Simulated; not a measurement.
# Timings for C3H6B: PBE, CCSD(T) and more

C3H6B (SMILES BC[C+]=C) has 10 atoms, and is taken here with a charge of +1 and with spin multiplicity 1. A run at the CCSD(T)/def2-TZVPP level (208 basis functions) took 65 s, on 2 threads of an Arm Neoverse V2. Every run below took under five minutes.

Neighbour distances: C–C 1.28 to 1.37 Å, B–C 1.66 Å, C–H 1.09 to 1.10 Å, B–H 1.18 to 1.19 Å. Single points, run with an electronic-structure code. Settings: def2-TZVPP (208 functions). Each run used 2 threads of an Arm Neoverse V2.
- PBE-D4: 2.0 s; energy −142.23840 hartree
- r²SCAN-D4: 4.3 s; energy −142.35079 hartree
- B3LYP-D4: 2.4 s; energy −142.46392 hartree
- PBE0-D4: 2.9 s; energy −142.25866 hartree, HOMO–LUMO gap 6.45 eV
- ωB97M-V: 9.0 s; energy −142.36405 hartree
- CCSD(T) (4 frozen orbitals): 65 s; energy −142.10245 hartree, correlation energy −0.62243 hartree

On like hardware and at like settings, r²SCAN-D4 took about 2.1 times as long as PBE-D4, ωB97M-V about 4.5 times and CCSD(T) about 32 times.

The CCSD(T) run was launched with `dft run in.yaml --threads 2 --pin off --events-out ev --progress --plain --max-ram 4352MiB`.

Each time is the wall time of a single run on a host shared with other jobs, which makes it rough. The times of the program are those of a development build of December 2026. Unless noted, its times include a search for a lower state from other starts. The results hold for the settings shown, and need not be converged.
